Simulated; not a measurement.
# What PBE and PBE0 cost for Zn13H30Se13

Zn13H30Se13 has 56 atoms, and is taken here with a charge of −1 and with spin multiplicity 2. A run at the PBE0-D4/def2-SVP level (969 basis functions) took 32 s, on one NVIDIA H100 GPU and 11 threads of an AMD EPYC 7R13 (Zen 3). Every run below took under a minute.

Neighbour distances: Zn–Se 2.42 to 2.81 Å, Zn–Zn 2.73 Å, Se–H 1.48 to 1.50 Å, Zn–H 1.55 to 1.75 Å. Single points, run with an electronic-structure code. Settings: def2-SVP (969 functions); unrestricted; no search from other starts; density fitting. Hardware for each run: one NVIDIA H100 GPU and 11 threads of an AMD EPYC 7R13 (Zen 3).
- PBE-D4 (started from an earlier run): 11 s; energy −54355.57678 hartree
- PBE0-D4: 32 s; energy −54356.97330 hartree

No ratio is drawn from the two times, since the runs differ in settings. The highest filled level lies above zero in at least one run, where the extra charge is then held only by the finite basis.

The PBE0-D4 run was launched with `dft run in.yaml --threads 11 --pin off --events-out ev --progress --plain --max-ram 110592MiB --backend cuda --devices 0, --max-vram 75GiB`.

Each time is the wall time of a single run on a shared host, where other jobs can slow it. The times of the program are those of a development build of December 2026. The results hold for the settings shown, and need not be converged.
